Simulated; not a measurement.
# HfIn4SiO6 at 3 levels of theory: results, times and hardware

The system is a periodic cell of composition HfIn4SiO6. A run at the HSE06 level (12 atoms, 4×4×4 k mesh) needed 20 min, on 5 threads of an Intel Xeon Platinum 8488C (Sapphire Rapids).

Cell: 12 atoms, space group P1, edges of 5.699, 6.149 and 7.308 Å, angles of 98.5°, 111.9° and 96.5°, 19.25 Å³ per atom. Single points with forces and stress, computed with an electronic-structure code. Settings: no spin polarisation.
- PBE (plane waves to 420 eV with PAW; 4×2×2 mesh): 3.5 s on 4 threads of an Intel Xeon Platinum 8488C (Sapphire Rapids); gap 1.17 eV, pressure 0.0 GPa, largest force 0.027 eV/Å
- r²SCAN (plane waves to 500 eV with PAW; 6×6×4 mesh; also bands on a path, DOS and populations): 3.2 min on 5 threads of an Intel Xeon Platinum 8488C (Sapphire Rapids); gap 1.02 eV, pressure −3.2 GPa, largest force 0.325 eV/Å
- HSE06 (plane waves to 420 eV with PAW; 4×4×4 mesh; also bands on a path, DOS, populations and fields on a grid): 20 min on 5 threads of an Intel Xeon Platinum 8488C (Sapphire Rapids); gap 1.30 eV, pressure −2.7 GPa, largest force 0.418 eV/Å

No ratio to PBE is drawn for r²SCAN or HSE06, since the runs differ in hardware and settings.

The HSE06 run was launched with `dft run input.yaml --threads 5 --pin off --max-ram 17920MiB --backend cpu --events-out ev --progress --plain --runs-dir out`.

Each time is the wall time of a single run on a host shared with other jobs, which makes it rough. The times of the program are those of a development build of December 2026. Gaps are read on the k mesh, which can miss the band edges. Results belong to these settings; their convergence is not shown here.
